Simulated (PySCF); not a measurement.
# C4H4F2O2 at 2 levels of theory: results, times and hardware

C4H4F2O2 (SMILES CC(F)(F)OC=C=O) has 12 atoms, and is taken here as neutral and with spin multiplicity 1. A TDDFT calculation at the PBE0/def2-SVPD level (204 basis functions) finished in 68 s in PySCF, on 1 thread of an Arm Neoverse N1. Every run below took under five minutes.

Neighbour distances: C–F 1.37 Å, C–O 1.16 to 1.41 Å, C–C 1.30 to 1.51 Å, C–H 1.08 to 1.09 Å. TDDFT calculation with polarisability and fields on a grid, computed with PySCF 2.14.0 (with in-house routines). Settings: def2-SVPD (204 functions); density fitting. PBE0 (6 singlets and 2 triplets) took 68 s on 1 thread of an Arm Neoverse N1. Result: lowest singlet excitation 2.79 eV, HOMO–LUMO gap 4.92 eV.

Neighbour distances: C–F 1.37 Å, C–O 1.16 to 1.41 Å, C–C 1.30 to 1.51 Å, C–H 1.08 to 1.09 Å. NMR calculation with fields on a grid, computed with PySCF 2.14.0 (with in-house routines). Settings: pcseg-1 (132 functions); density fitting. PBE took 25 s on 1 thread of an Arm Neoverse V1. Result: mean C shielding 75.6 ppm, mean H shielding 28.78 ppm, HOMO–LUMO gap 2.51 eV.

Each time is the wall time of a single run on a shared host, where other jobs can slow it. The results hold for the settings shown, and need not be converged.
